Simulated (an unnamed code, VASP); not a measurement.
# Ga3Sb3: results and run times by method

The system is an interface cell of composition Ga3Sb3.

Cell: 6 atoms, edges of 4.304, 4.304 and 10.588 Å, angles of 90°, 90° and 120°. Single points with forces, populations and analysis of states, run with the unnamed code. Settings: a 4×4×2 k mesh; no spin polarisation. Hardware for each run: one NVIDIA H100 GPU and 2 threads of an AMD EPYC 7R13 (Zen 3).

| Method | Basis | Gap (eV) | Largest force (eV/Å) |
| --- | --- | --- | --- |
| r²SCAN | PAW, 500 eV | 0.54 | 0.012 |
| HSE06 | PAW, 420 eV | 0.93 | 0.010 |

The cell is the same as above. Single points with forces and stress, computed with VASP 6.6.1. Settings: no spin polarisation. Each run used 1 MPI rank on an Intel Xeon.

| Method | Basis | k mesh | Gap (eV) | Largest force (eV/Å) | Wall time | Notes |
| --- | --- | --- | --- | --- | --- | --- |
| PBEsol | PAW (Ga_d, Sb), 400 eV | 6×6×3 | 0.06 | 0.005 | 42 s |  |
| r²SCAN | PAW (Ga_d, Sb), 440 eV | 4×4×2 | 0.52 | 0.015 | 1.9 min | also fields on a grid |
| HSE06 | PAW (Ga_d, Sb), 400 eV | 4×4×2 | 0.95 | 0.011 | 52 min |  |

No ratio to PBEsol is drawn for r²SCAN or HSE06, since the runs differ in settings. The times of r²SCAN and HSE06 include a first step with PBE, which took 26 s and 26 s.

The HSE06 (unnamed code) run was launched with `dft run in.yaml --threads 2 --pin off --max-ram 19000MiB --runs-dir r --events-out ev --progress --plain --backend cuda --devices 0, --max-vram 18GiB`.

Each time is the wall time of a single run on a host shared with other jobs, which makes it rough. Other jobs may have used the GPU too. The unnamed code was a development build of December 2026. Gaps lie between the cell's highest filled and lowest empty level on the k mesh. The results hold for the settings shown, and need not be converged.
